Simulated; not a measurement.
# The cost of calculations on C4H10F4O2Ti

C4H10F4O2Ti has 21 atoms, and is taken here as neutral and with spin multiplicity 3, which need not be its ground state. A run at the B2GP-PLYP/cc-pVDZ level (233 basis functions) took 87 s, on 6 threads of an Intel Xeon at 2.7 GHz.

Neighbour distances include: Ti–F 1.74 to 1.79 Å, Ti–O 2.31 Å, C–O 1.41 to 1.42 Å, C–C 1.52 Å. Single points, computed with an electronic-structure code. Settings: unrestricted; no search from other starts. Each run used 6 threads of an Intel Xeon at 2.7 GHz.
- PBE-D4 (def2-TZVP, 415 functions; started from an earlier run): 32 s; energy −1557.17384 hartree
- r²SCAN-D4 (def2-TZVP, 415 functions; started from an earlier run): 89 s; energy −1557.77489 hartree
- PBE0-D4 (def2-TZVP, 415 functions): 3.1 min; energy −1557.17999 hartree
- B2GP-PLYP (cc-pVDZ, 233 functions; 15 frozen orbitals; also forces): 87 s; energy −1556.81433 hartree

No ratio to PBE-D4/def2-TZVP is drawn for r²SCAN-D4/def2-TZVP, PBE0-D4/def2-TZVP or B2GP-PLYP/cc-pVDZ, because of different settings or a start from an earlier run.

The B2GP-PLYP/cc-pVDZ run was launched with `dft run in.yaml --threads 6 --pin off --events-out ev --progress --plain --max-ram 7833MiB`.

Each time is the wall time of a single run on a shared host, where other jobs can slow it. The program was a development build of December 2026, and later builds may differ in speed. The results hold for the settings shown, and need not be converged.
